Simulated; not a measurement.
# CHAlLiSi at 6 levels of theory: results, times and hardware

CHAlLiSi has 5 atoms, and is taken here as neutral and with spin multiplicity 2. A run at the CCSD(T)/def2-TZVPP level (148 basis functions) took 47 s, on 2 threads of an Arm Neoverse V1.

Neighbour distances include: Si–C 1.68 Å, Al–C 1.80 Å, Li–Al 2.53 Å, Al–H 1.72 Å. Single points, computed with an electronic-structure code. Settings: def2-TZVPP (148 functions); unrestricted. Each one ran with 2 threads of an Arm Neoverse V1.

| Method | Energy (hartree) | Correlation energy (hartree) | Wall time | Notes |
| --- | --- | --- | --- | --- |
| PBE-D4 | −577.69913 | – | 4.9 s |  |
| r²SCAN-D4 | −577.96797 | – | 10 s |  |
| B3LYP-D4 | −578.10298 | – | 4.3 s |  |
| PBE0-D4 | −577.74489 | – | 5.0 s |  |
| ωB97M-V | −577.98471 | – | 15 s |  |
| CCSD(T) | −577.06018 | −0.41549 | 47 s | 11 frozen orbitals |

No ratio to PBE-D4 is drawn for the higher levels, because of different settings or searches for a lower state. ⟨S²⟩ of the unrestricted determinant reaches 0.90, against 0.75 for a pure spin state.

The CCSD(T) run was launched with `dft run in.yaml --threads 2 --pin off --events-out ev --progress --plain --max-ram 4352MiB`.

Each time is the wall time of a single run on a host shared with other jobs, which makes it rough. The program was a development build of December 2026, and later builds may differ in speed. Unless noted, its times include a search for a lower state from other starts. Results belong to these settings; their convergence is not shown here.
